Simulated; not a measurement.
# What PBE and CCSD(T) cost for Hf2H2O5

Hf2H2O5 has 9 atoms, and is taken here as neutral and with spin multiplicity 1. A run at the CCSD(T)/def2-SVP level (144 basis functions) finished in 61 s, on 4 threads of an Arm Neoverse V2, building on an earlier run. Every run below took under five minutes.

Neighbour distances: Hf–Hf 2.98 Å, Hf–O 1.96 to 2.19 Å, O–O 1.49 Å, Hf–H 1.87 Å. Single points, run with an electronic-structure code. Settings: no search from other starts; core potential; started from an earlier run. Each one ran with 4 threads of an Arm Neoverse V2.
- PBE-D4 (def2-TZVP, 247 functions; also forces): 3.6 s; energy −473.32854 hartree, HOMO–LUMO gap 3.24 eV, dipole 1.38 D
- B97M-V (def2-TZVP, 247 functions): 13 s; energy −473.55594 hartree, HOMO–LUMO gap 3.91 eV
- r²SCAN-D4 (def2-TZVP, 247 functions): 6.5 s; energy −473.52363 hartree, HOMO–LUMO gap 3.86 eV
- PBE0-D4 (def2-TZVP, 247 functions): 4.4 s; energy −473.21585 hartree, HOMO–LUMO gap 5.69 eV
- r²SCANh-D4 (def2-TZVP, 247 functions): 7.0 s; energy −473.45096 hartree, HOMO–LUMO gap 4.79 eV
- CCSD(T) (def2-SVP, 144 functions; 5 frozen orbitals): 61 s; energy −471.61328 hartree, correlation energy −1.45627 hartree

No ratio to PBE-D4/def2-TZVP is drawn for the higher levels, since the runs differ in settings.

The CCSD(T)/def2-SVP run was launched with `dft run in.yaml --threads 4 --pin off --events-out ev --progress --plain --max-ram 4787MiB`.

Each time is the wall time of a single run on a host shared with other jobs, which makes it rough. The program was a development build of December 2026, and later builds may differ in speed. The results hold for the settings shown, and need not be converged.
